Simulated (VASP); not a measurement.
# RaIn3: results and run times by method

The system is a crystal of composition RaIn3. A run at the HSE06 level (4 atoms, 4×4×4 k mesh) needed 75 min in VASP, with 1 MPI rank on an AMD EPYC (Zen 5).

Cell: 4 atoms, space group Pm-3m, edges of 5.163 Å, angles of 90°, 34.41 Å³ per atom. Single points, run with VASP 6.6.1. Settings: no spin polarisation.
- PBE (plane waves to 500 eV with PAW (In_d, Ra_sv); 8×8×8 mesh): 91 s with 1 MPI rank on an AMD EPYC (Zen 5); no gap, pressure 0.0 GPa
- r²SCAN (plane waves to 550 eV with PAW (In_d, Ra_sv); 8×8×8 mesh): 7.0 min with 1 MPI rank on an Intel Xeon; no gap, pressure −0.6 GPa
- HSE06 (plane waves to 400 eV with PAW (In_d, Ra_sv); 4×4×4 mesh): 75 min with 1 MPI rank on an AMD EPYC (Zen 5); no gap, pressure −0.8 GPa

No ratio to PBE is drawn for r²SCAN or HSE06, since the runs differ in hardware or settings. The times of r²SCAN and HSE06 include a first step with PBE, which took 1.7 min and 21 s.

Each step of the HSE06 run was launched with `mpirun -np 1 vasp_std > vasp.out`.

Each time is the wall time of a single run on a shared host, where other jobs can slow it. Results belong to these settings; their convergence is not shown here.
